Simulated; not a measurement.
# How long does CCSD(T) take for BSi2NH8S?

BSi2NH8S (SMILES BN[SiH]([SiH3])S) has 13 atoms, and is taken here as neutral and with spin multiplicity 1. A run at the CCSD(T)/def2-TZVPP level (300 basis functions) needed 3.9 min, on 4 threads of an Arm Neoverse V2. Every run below took under five minutes.

Neighbour distances include: Si–S 2.14 Å, Si–Si 2.34 Å, Si–N 1.75 Å, B–N 1.40 Å. Single points, run with an electronic-structure code. Hardware for each run: 4 threads of an Arm Neoverse V2.

| Method | Basis | Energy (hartree) | Correlation energy (hartree) | HOMO–LUMO gap (eV) | Dipole (D) | Wall time | Notes |
| --- | --- | --- | --- | --- | --- | --- | --- |
| PBE-D4 | def2-TZVPP (300 functions) | −1061.15240 | – | 4.94 | 0.53 | 3.2 s | also forces |
| r²SCAN-D4 | def2-TZVPP (300 functions) | −1061.60825 | – | 5.54 | 0.53 | 6.5 s | also forces |
| PBE0-D4 | def2-TZVPP (300 functions) | −1061.25862 | – | 7.05 | – | 4.3 s |  |
| ωB97M-V | def2-TZVPP (300 functions) | −1061.62231 | – | 11.00 | 0.54 | 15 s | also forces |
| ωB97X-V | def2-TZVPP (300 functions) | −1061.56455 | – | 11.45 | – | 11 s |  |
| B2PLYP | def2-TZVPP (300 functions) | −1061.29201 | – | – | – | 7.5 s | 17 frozen orbitals |
| MP2 | def2-QZVPP (564 functions) | −1060.17497 | −0.79752 | – | – | 30 s | 17 frozen orbitals |
| CCSD(T) | def2-TZVPP (300 functions) | −1060.19049 | −0.84632 | – | – | 3.9 min | 17 frozen orbitals |

With matching settings and hardware, r²SCAN-D4/def2-TZVPP took about 2.1 times as long as PBE-D4/def2-TZVPP, and ωB97M-V/def2-TZVPP about 4.8 times. No ratio to PBE-D4/def2-TZVPP is drawn for the other higher levels, since the runs differ in settings.

The CCSD(T)/def2-TZVPP run was launched with `dft run in.yaml --threads 4 --pin off --events-out ev --progress --plain --max-ram 10444MiB`.

Times are wall-clock times, each measured once on a shared host, where other jobs can slow it. The program was a development build of December 2026, and later builds may differ in speed. Unless noted, its times include a search for a lower state from other starts. Results belong to these settings; their convergence is not shown here.
